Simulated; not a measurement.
# What PBE and BHLYP cost for SnH3OCl2F

SnH3OCl2F has 8 atoms, and is taken here as neutral and with spin multiplicity 1. A geometry optimisation at the BHLYP-D4/def2-SVP level (105 basis functions) finished in 53 s, on 2 threads of an Arm Neoverse V2. Every run below took under a minute.

Neighbour distances at the start include: Sn–Cl 2.32 Å, Sn–O 1.97 Å, Sn–H 1.69 Å, F–H 0.92 Å. No bond of normal length joins SnH2OCl2 and HF, which come within 2.20 Å. Geometry optimisation, run with an electronic-structure code. Settings: def2-SVP (105 functions); core potential. BHLYP-D4 took 53 s on 2 threads of an Arm Neoverse V2. Result: energy −1311.09707 hartree, dipole 4.97 D.

Neighbour distances at the start include: Sn–Cl 2.36 to 2.37 Å, Sn–O 1.98 Å, Sn–H 1.71 Å, F–H 0.93 Å. No bond of normal length joins SnH2OCl2 and HF, which come within 2.20 Å. Geometry optimisation, computed with an electronic-structure code. Settings: def2-SVP (105 functions); core potential. PBE took 21 s on 2 threads of an Arm Neoverse V1. Result: energy −1310.68431 hartree, dipole 1.35 D.

The BHLYP-D4 run was launched with `dft run input.yaml --threads 2 --pin off --max-ram 3072MiB --backend cpu --events-out ev --progress --plain --runs-dir out`.

Each time is the wall time of a single run on a shared host, where other jobs can slow it. The times of the program are those of a development build of December 2026. Unless noted, its times include a search for a lower state from other starts. Results belong to these settings; their convergence is not shown here.
